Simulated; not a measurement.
Timings for C2H4BClF: HF and r²SCAN

C2H4BClF (SMILES FCC[B+]Cl) has 9 atoms, and is taken here with a charge of +1 and with spin multiplicity 1. A run at the r²SCAN-D4/def2-SVP level (94 basis functions) needed 3.9 s, on 2 threads of an Intel Xeon at 2.5 GHz (Skylake/Cascade Lake).

Neighbour distances include: B–Cl 1.54 Å, C–F 1.36 Å, C–C 1.56 Å, B–C 1.51 Å. Single points, computed with an electronic-structure code. Hardware for each run: 2 threads of an Intel Xeon at 2.5 GHz (Skylake/Cascade Lake).

Method     Basis                    Energy (hartree)  Wall time  Notes
r²SCAN-D4  def2-SVP (94 functions)  −662.78096        3.9 s      no search from other starts
HF         STO-3G (33 functions)    −653.87795        0.86 s

No ratio is drawn from the two times, since the runs differ in settings.

The r²SCAN-D4/def2-SVP run was launched with:
    dft run input.yaml --threads 2 --pin off --max-ram 4350MiB --events-out events.jsonl --progress --plain --runs-dir runs

Each time is the wall time of a single run on a shared host, where other jobs can slow it. The times of the program are those of a development build of December 2026. Unless noted, its times include a search for a lower state from other starts. The results hold for the settings shown, and need not be converged.
